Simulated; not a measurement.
The cost of calculations on C2H2BF

C2H2BF has 6 atoms, and is taken here as neutral and with spin multiplicity 1. A run at the CCSD(T)/def2-TZVPP level (152 basis functions) needed 22 s, on 2 threads of an Intel Xeon Platinum 8259CL (Cascade Lake).

Neighbour distances: B–F 1.29 Å, C–C 1.31 Å, B–C 1.35 Å, C–H 1.09 Å. Single points, run with an electronic-structure code. Settings: def2-TZVPP (152 functions). Hardware for each run: 2 threads of an Intel Xeon Platinum 8259CL (Cascade Lake).

Method     Energy (hartree)  Correlation energy (hartree)  HOMO–LUMO gap (eV)  Wall time  Notes
PBE-D4     −201.90105        –                             –                   2.2 s
r²SCAN-D4  −202.02858        –                             –                   3.0 s
B3LYP-D4   −202.15081        –                             –                   2.1 s
PBE0-D4    −201.90695        –                             3.91                2.3 s
ωB97M-V    −202.06730        –                             –                   6.5 s
CCSD(T)    −201.74090        −0.68869                      –                   22 s       4 frozen orbitals

On like hardware and at like settings, ωB97M-V took about 2.2 times as long as r²SCAN-D4, and CCSD(T) about 7.4 times.

The CCSD(T) run was launched with:
    dft run in.yaml --threads 2 --pin off --events-out ev --progress --plain --max-ram 4352MiB

Each time is the wall time of a single run on a host shared with other jobs, which makes it rough. The times of the program are those of a development build of December 2026. Unless noted, its times include a search for a lower state from other starts. The results hold for the settings shown, and need not be converged.
